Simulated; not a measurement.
# How long does CCSD(T) take for B3N4H7O?

B3N4H7O (SMILES NN1BNBNB1O) has 15 atoms, and is taken here as neutral and with spin multiplicity 1. A run at the CCSD(T)/def2-SVP level (147 basis functions) needed 1.7 min, on 2 threads of an Arm Neoverse V1. Every run below took under five minutes.

Neighbour distances include: N–N 1.43 Å, B–O 1.37 Å, B–N 1.43 to 1.46 Å, O–H 0.99 Å. Single points, run with an electronic-structure code. Each one ran with 2 threads of an Arm Neoverse V1.

| Method | Basis | Energy (hartree) | Correlation energy (hartree) | Wall time | Notes |
| --- | --- | --- | --- | --- | --- |
| MP2 | def2-TZVPP (346 functions) | −372.56719 | −1.35174 | 30 s | 8 frozen orbitals |
| CCSD(T) | def2-SVP (147 functions) | −371.97127 | −1.17905 | 1.7 min | 8 frozen orbitals |

No ratio is drawn from the two times, since the runs differ in settings.

Another geometry was used too. Neighbour distances include: N–N 1.43 Å, B–O 1.37 Å, B–N 1.41 to 1.43 Å, O–H 0.95 Å. Single point, run with an electronic-structure code. Settings: def2-SVP (147 functions); no search from other starts. r²SCAN-D4 took 5.1 s on 2 threads of an Arm Neoverse V1. Result: energy −372.77330 hartree, HOMO–LUMO gap 4.85 eV.

The CCSD(T)/def2-SVP run was launched with `dft run input.yaml --threads 2 --pin off --max-ram 5220MiB --events-out events.jsonl --progress --plain --runs-dir runs`.

Times are wall-clock times, each measured once on a host shared with other jobs, which makes it rough. The times of the program are those of a development build of December 2026. Unless noted, its times include a search for a lower state from other starts. The results hold for the settings shown, and need not be converged.
